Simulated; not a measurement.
# How long does CCSD(T) take for C2H5NSi?

C2H5NSi (SMILES C[Si]1=NC1) has 9 atoms, and is taken here as neutral and with spin multiplicity 1. A run at the CCSD(T)/def2-TZVPP level (205 basis functions) took 76 s, on 2 threads of an Intel Xeon Platinum 8259CL (Cascade Lake).

Neighbour distances: Si–N 1.62 Å, Si–C 1.80 to 1.85 Å, C–N 1.56 Å, C–H 1.09 Å. Single points, run with an electronic-structure code. Settings: def2-TZVPP (205 functions). Each one ran with 2 threads of an Intel Xeon Platinum 8259CL (Cascade Lake).

| Method | Energy (hartree) | Correlation energy (hartree) | HOMO–LUMO gap (eV) | Wall time | Notes |
| --- | --- | --- | --- | --- | --- |
| PBE-D4 | −423.10629 | – | – | 3.2 s |  |
| r²SCAN-D4 | −423.31218 | – | – | 5.5 s |  |
| B3LYP-D4 | −423.44866 | – | – | 3.7 s |  |
| PBE0-D4 | −423.13589 | – | 5.19 | 4.5 s |  |
| ωB97M-V | −423.33317 | – | – | 13 s |  |
| CCSD(T) | −422.68707 | −0.73118 | – | 76 s | 8 frozen orbitals |

With matching settings and hardware, r²SCAN-D4 took about 1.7 times as long as PBE-D4, ωB97M-V about 3.9 times and CCSD(T) about 24 times.

The CCSD(T) run was launched with `dft run in.yaml --threads 2 --pin off --events-out ev --progress --plain --max-ram 4352MiB`.

Times are wall-clock times, each measured once on a host shared with other jobs, which makes it rough. The program was a development build of December 2026, and later builds may differ in speed. Unless noted, its times include a search for a lower state from other starts. Results belong to these settings; their convergence is not shown here.
